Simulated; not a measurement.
# Timings for ZnSiNH4Br: r²SCAN, CCSD(T) and more

ZnSiNH4Br has 8 atoms, and is taken here as neutral and with spin multiplicity 1. A run at the CCSD(T)/def2-SVP level (115 basis functions) needed 63 s, on 2 threads of an AMD EPYC (Zen 3).

Neighbour distances include: Zn–Br 3.01 Å, Si–Br 2.27 Å, Zn–N 1.86 Å, Si–N 1.70 Å. Single points, run with an electronic-structure code. Each run used 2 threads of an AMD EPYC (Zen 3).

| Method | Basis | Energy (hartree) | Correlation energy (hartree) | HOMO–LUMO gap (eV) | Dipole (D) | Wall time | Notes |
| --- | --- | --- | --- | --- | --- | --- | --- |
| PBE0 | def2-TZVPD (224 functions) | −4699.57821 | – | 6.84 | 2.02 | 29 s | also forces |
| MP2 | def2-TZVPP (241 functions) | −4697.50098 | −1.45567 | – | – | 24 s | 20 frozen orbitals |
| CCSD(T) | def2-SVP (115 functions) | −4696.20955 | −0.89855 | – | – | 63 s | 20 frozen orbitals |

No ratio to PBE0/def2-TZVPD is drawn for MP2/def2-TZVPP or CCSD(T)/def2-SVP, since the runs differ in settings.

Another geometry was used too. Neighbour distances include: Zn–Br 2.52 Å, Si–Br 2.42 Å, Zn–N 1.95 Å, Si–N 1.67 Å. Single point, computed with an electronic-structure code. Settings: def2-SVP (115 functions); no search from other starts. r²SCAN-D4 took 6.3 s on 2 threads of an AMD EPYC (Zen 3). Result: energy −4699.48238 hartree.

The CCSD(T)/def2-SVP run was launched with `dft run input.yaml --threads 2 --pin off --max-ram 4350MiB --events-out events.jsonl --progress --plain --runs-dir runs`.

Each time is the wall time of a single run on a host shared with other jobs, which makes it rough. The program was a development build of December 2026, and later builds may differ in speed. Unless noted, its times include a search for a lower state from other starts. The results hold for the settings shown, and need not be converged.
